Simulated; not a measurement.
# How long does r²SCAN take for LiAlSi2H3?

LiAlSi2H3 has 7 atoms, and is taken here with a charge of −1 and with spin multiplicity 3, which need not be its ground state. A run at the r²SCAN-D4/def2-SVPD level (108 basis functions) finished in 5.7 s, on 2 threads of an Arm Neoverse V1. Every run below took under ten seconds.

Neighbour distances: Al–Si 2.33 to 2.35 Å, Li–Si 2.77 Å, Li–H 1.36 Å. No bond of normal length joins LiAlSi2H, H and H, which come within 2.17 Å. Single points, computed with an electronic-structure code. Settings: unrestricted. Hardware for each run: 2 threads of an Arm Neoverse V1.

| Method | Basis | Energy (hartree) | Wall time | Notes |
| --- | --- | --- | --- | --- |
| r²SCAN-D4 | def2-SVPD (108 functions) | −830.20580 | 5.7 s | no search from other starts |
| HF | STO-3G (35 functions) | −818.86874 | 1.2 s |  |

No cost ratio is given, since the runs differ in settings.

The r²SCAN-D4/def2-SVPD run was launched with `dft run input.yaml --threads 2 --pin off --max-ram 4350MiB --events-out events.jsonl --progress --plain --runs-dir runs`.

Each time is the wall time of a single run on a shared host, where other jobs can slow it. The times of the program are those of a development build of December 2026. Unless noted, its times include a search for a lower state from other starts. Results belong to these settings; their convergence is not shown here.
